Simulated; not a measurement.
# The cost of calculations on C5H11NS

C5H11NS (SMILES NC1(S)CCCC1) has 18 atoms, and is taken here as neutral and with spin multiplicity 1. A run at the CCSD(T)/def2-SVP level (157 basis functions) needed 1.8 min, on 2 threads of an Intel Xeon at 2.5 GHz (Skylake/Cascade Lake). Every run below took under five minutes.

Neighbour distances include: C–S 1.88 Å, C–N 1.44 Å, C–C 1.54 to 1.56 Å, S–H 1.35 Å. Single points, computed with an electronic-structure code. Each run used 2 threads of an Intel Xeon at 2.5 GHz (Skylake/Cascade Lake).

| Method | Basis | Energy (hartree) | Correlation energy (hartree) | Wall time | Notes |
| --- | --- | --- | --- | --- | --- |
| MP2 | def2-TZVPP (382 functions) | −649.07864 | −1.25436 | 47 s | 11 frozen orbitals |
| CCSD(T) | def2-SVP (157 functions) | −648.54004 | −1.12762 | 1.8 min | 11 frozen orbitals |

No cost ratio is given, since the runs differ in settings.

Another geometry was used too. Neighbour distances include: C–S 1.85 Å, C–N 1.44 Å, C–C 1.53 to 1.54 Å, S–H 1.33 Å. Single point, computed with an electronic-structure code. Settings: def2-SVP (157 functions); no search from other starts. r²SCAN-D4 took 7.8 s on 2 threads of an Intel Xeon at 2.5 GHz (Skylake/Cascade Lake). Result: energy −649.61126 hartree, HOMO–LUMO gap 5.71 eV.

The CCSD(T)/def2-SVP run was launched with `dft run input.yaml --threads 2 --pin off --max-ram 5220MiB --events-out events.jsonl --progress --plain --runs-dir runs`.

Times are wall-clock times, each measured once on a host shared with other jobs, which makes it rough. The program was a development build of December 2026, and later builds may differ in speed. Unless noted, its times include a search for a lower state from other starts. The results hold for the settings shown, and need not be converged.
